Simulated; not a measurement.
# How long does r²SCAN take for CH7NSi2?

CH7NSi2 (SMILES C[SiH2]N=[SiH2]) has 11 atoms, and is taken here as neutral and with spin multiplicity 1. A run at the r²SCAN-D4/def2-SVP level (99 basis functions) needed 2.2 s, on 2 threads of an Intel Xeon Platinum 8375C (Ice Lake).

Neighbour distances: Si–N 1.61 to 1.72 Å, Si–C 1.90 Å, Si–H 1.46 to 1.47 Å, C–H 1.09 Å. Single points, computed with an electronic-structure code. Each run used 2 threads of an Intel Xeon Platinum 8375C (Ice Lake).
- r²SCAN-D4 (def2-SVP, 99 functions; no search from other starts): 2.2 s; energy −675.67957 hartree
- HF (STO-3G, 35 functions): 0.41 s; energy −666.36852 hartree

No ratio is drawn from the two times, since the runs differ in settings.

The r²SCAN-D4/def2-SVP run was launched with `dft run input.yaml --threads 2 --pin off --max-ram 4350MiB --events-out events.jsonl --progress --plain --runs-dir runs`.

Times are wall-clock times, each measured once on a shared host, where other jobs can slow it. The program was a development build of December 2026, and later builds may differ in speed. Unless noted, its times include a search for a lower state from other starts. The results hold for the settings shown, and need not be converged.
